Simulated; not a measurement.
# What HF and r²SCAN cost for GaAlSiH5OF

GaAlSiH5OF has 10 atoms, and is taken here as neutral and with spin multiplicity 1. A run at the r²SCAN-D4/def2-SVP level (121 basis functions) needed 3.6 s, on 2 threads of an Intel Xeon Platinum 8375C (Ice Lake). Every run below took under ten seconds.

Neighbour distances include: Ga–O 2.10 Å, Si–F 1.66 Å, Si–O 1.61 Å, Al–O 1.82 Å. Single points, run with an electronic-structure code. Each run used 2 threads of an Intel Xeon Platinum 8375C (Ice Lake).
- r²SCAN-D4 (def2-SVP, 121 functions; no search from other starts): 3.6 s; energy −2634.28933 hartree, HOMO–LUMO gap 3.44 eV
- HF (STO-3G, 51 functions): 3.6 s; energy −2600.30378 hartree

No ratio is drawn from the two times, since the runs differ in settings.

The r²SCAN-D4/def2-SVP run was launched with `dft run input.yaml --threads 2 --pin off --max-ram 4350MiB --events-out events.jsonl --progress --plain --runs-dir runs`.

Times are wall-clock times, each measured once on a shared host, where other jobs can slow it. The times of the program are those of a development build of December 2026. Unless noted, its times include a search for a lower state from other starts. The results hold for the settings shown, and need not be converged.
